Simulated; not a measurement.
# Timings for Al2NH5O: r²SCAN, CCSD(T) and more

Al2NH5O (SMILES [NH2][AlH][O][AlH2]) has 9 atoms, and is taken here as neutral and with spin multiplicity 1. A run at the CCSD(T)/def2-SVP level (89 basis functions) took 5.4 s, on 1 thread of an Arm Neoverse V1.

Neighbour distances: Al–O 1.70 Å, Al–N 1.77 Å, Al–H 1.58 to 1.59 Å, N–H 1.02 Å. Single points, run with an electronic-structure code. Each one ran with 1 thread of an Arm Neoverse V1.
- PBE0 (def2-TZVPD, 208 functions; also forces): 11 s; energy −617.67021 hartree, HOMO–LUMO gap 6.49 eV, dipole 1.13 D
- MP2 (def2-TZVPP, 216 functions; 12 frozen orbitals): 6.3 s; energy −616.89703 hartree, correlation energy −0.61251 hartree
- CCSD(T) (def2-SVP, 89 functions; 12 frozen orbitals): 5.4 s; energy −616.47914 hartree, correlation energy −0.53150 hartree

No ratio to PBE0/def2-TZVPD is drawn for MP2/def2-TZVPP or CCSD(T)/def2-SVP, since the runs differ in settings.

Another geometry was used too. Neighbour distances: Al–O 1.67 to 1.70 Å, Al–N 1.77 Å, Al–H 1.52 to 1.54 Å, N–H 1.01 Å. Single point, run with an electronic-structure code. Settings: def2-SVP (89 functions); no search from other starts. r²SCAN-D4 took 2.4 s on 1 thread of an Arm Neoverse V1. Result: energy −617.59015 hartree.

The CCSD(T)/def2-SVP run was launched with `dft run input.yaml --threads 1 --pin off --max-ram 2610MiB --events-out events.jsonl --progress --plain --runs-dir runs`.

Each time is the wall time of a single run on a host shared with other jobs, which makes it rough. The times of the program are those of a development build of December 2026. Unless noted, its times include a search for a lower state from other starts. Results belong to these settings; their convergence is not shown here.
